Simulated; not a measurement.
# How long does CCSD(T) take for C2H4Br?

C2H4Br (SMILES C=C.[Br-]) has 7 atoms, and is taken here with a charge of −1 and with spin multiplicity 1. A run at the CCSD(T)/def2-TZVPPD level (199 basis functions) took 16 s, on 4 threads of an AMD EPYC 9R45 (Zen 5).

Neighbour distances: C–C 1.33 Å, C–H 1.09 Å. No bond of normal length joins Br and C2H4, which come within 2.69 Å. Single points, run with an electronic-structure code. Hardware for each run: 4 threads of an AMD EPYC 9R45 (Zen 5).

| Method | Basis | Energy (hartree) | Correlation energy (hartree) | Wall time | Notes |
| --- | --- | --- | --- | --- | --- |
| BLYP-D4 | def2-TZVPPD (199 functions) | −2652.85443 | – | 0.60 s |  |
| PBE-D4 | def2-TZVPPD (199 functions) | −2652.36178 | – | 0.55 s |  |
| B97M-V | def2-TZVPPD (199 functions) | −2652.39826 | – | 1.8 s |  |
| r²SCAN-D4 | def2-TZVPPD (199 functions) | −2652.79237 | – | 0.95 s |  |
| HF | STO-3G (32 functions) | −2621.61380 | – | 0.05 s |  |
| B3LYP-D4 | def2-TZVPPD (199 functions) | −2652.90759 | – | 0.75 s |  |
| HSE06-D4 | def2-TZVPPD (199 functions) | −2652.46132 | – | 0.85 s |  |
| ωB97M-V | def2-TZVPPD (199 functions) | −2652.66970 | – | 1.8 s |  |
| B2PLYP | def2-TZVPPD (199 functions) | −2652.40392 | – | 1.3 s | 11 frozen orbitals |
| MP2 | def2-QZVPPD (356 functions) | −2651.57243 | −0.96344 | 4.5 s | 11 frozen orbitals |
| CCSD(T) | def2-TZVPPD (199 functions) | −2651.23529 | −0.67850 | 16 s | 11 frozen orbitals |

With matching settings and hardware, ωB97M-V/def2-TZVPPD took about as long as B97M-V/def2-TZVPPD, B2PLYP/def2-TZVPPD about 0.74 times as long and CCSD(T)/def2-TZVPPD about 9.1 times as long. A ratio under one can come from fewer iterations or a quieter host. No ratio to B97M-V/def2-TZVPPD is drawn for B3LYP-D4/def2-TZVPPD, HSE06-D4/def2-TZVPPD or MP2/def2-QZVPPD, because of different settings or a very short run.

The CCSD(T)/def2-TZVPPD run was launched with `dft run in.yaml --threads 4 --pin off --events-out ev --progress --plain --max-ram 9574MiB`.

Times are wall-clock times, each measured once on a shared host, where other jobs can slow it. The program was a development build of December 2026, and later builds may differ in speed. Unless noted, its times include a search for a lower state from other starts. The results hold for the settings shown, and need not be converged.
